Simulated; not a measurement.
# What PBE and CCSD(T) cost for C2H11NSi

C2H11NSi has 15 atoms, and is taken here as neutral and with spin multiplicity 1. A run at the CCSD(T)/def2-TZVPP level (289 basis functions) took 59 s, on 8 threads of a virtual AMD Turin.

Neighbour distances include: Si–N 1.88 Å, Si–C 1.87 Å, Si–H 1.49 to 1.52 Å, N–H 1.01 to 1.15 Å. No bond of normal length joins CH8NSi and CH3, which come within 1.58 Å. The geometry comes from a search for a transition state. Single points, run with an electronic-structure code. Hardware for each run: 8 threads of a virtual AMD Turin.

| Method | Basis | Energy (hartree) | Correlation energy (hartree) | HOMO–LUMO gap (eV) | Wall time | Notes |
| --- | --- | --- | --- | --- | --- | --- |
| BLYP-D4 | def2-TZVPP (289 functions) | −427.01007 | – | – | 1.4 s |  |
| PBE-D4 | def2-TZVPP (289 functions) | −426.74293 | – | – | 1.5 s |  |
| B97M-V | def2-TZVPP (289 functions) | −426.99302 | – | – | 3.7 s |  |
| r²SCAN-D4 | def2-TZVPP (289 functions) | −426.96749 | – | – | 2.2 s |  |
| HF | STO-3G (35 functions) | −420.40987 | – | – | 0.20 s |  |
| B3LYP-D4 | def2-TZVPP (289 functions) | −427.12505 | – | – | 1.8 s |  |
| PBE0-D4 | def2-TZVPP (289 functions) | −426.79199 | – | 6.29 | 2.0 s |  |
| ωB97M-V | def2-TZVPP (289 functions) | −426.95972 | – | – | 3.6 s |  |
| B2PLYP | def2-TZVPP (289 functions) | −426.81966 | – | – | 3.4 s | 8 frozen orbitals |
| MP2 | def2-QZVPP (571 functions) | −426.31793 | −0.80887 | – | 12 s | 8 frozen orbitals |
| RPA@PBE | def2-TZVPP (289 functions) | −426.75488 | −1.31054 | – | 3.4 s | 8 frozen orbitals |
| CCSD(T) | def2-TZVPP (289 functions) | −426.33782 | −0.84480 | – | 59 s | 8 frozen orbitals |

On like hardware and at like settings, B2PLYP/def2-TZVPP took about 2.3 times as long as PBE-D4/def2-TZVPP, RPA@PBE/def2-TZVPP about 2.2 times and CCSD(T)/def2-TZVPP about 39 times. No ratio to PBE-D4/def2-TZVPP is drawn for MP2/def2-QZVPP, since the runs differ in settings.

The CCSD(T)/def2-TZVPP run was launched with `dft run in.yaml --threads 8 --pin off --events-out ev --progress --plain --max-ram 19148MiB`.

Times are wall-clock times, each measured once on a shared host, where other jobs can slow it. The times of the program are those of a development build of December 2026. Unless noted, its times include a search for a lower state from other starts. The results hold for the settings shown, and need not be converged.
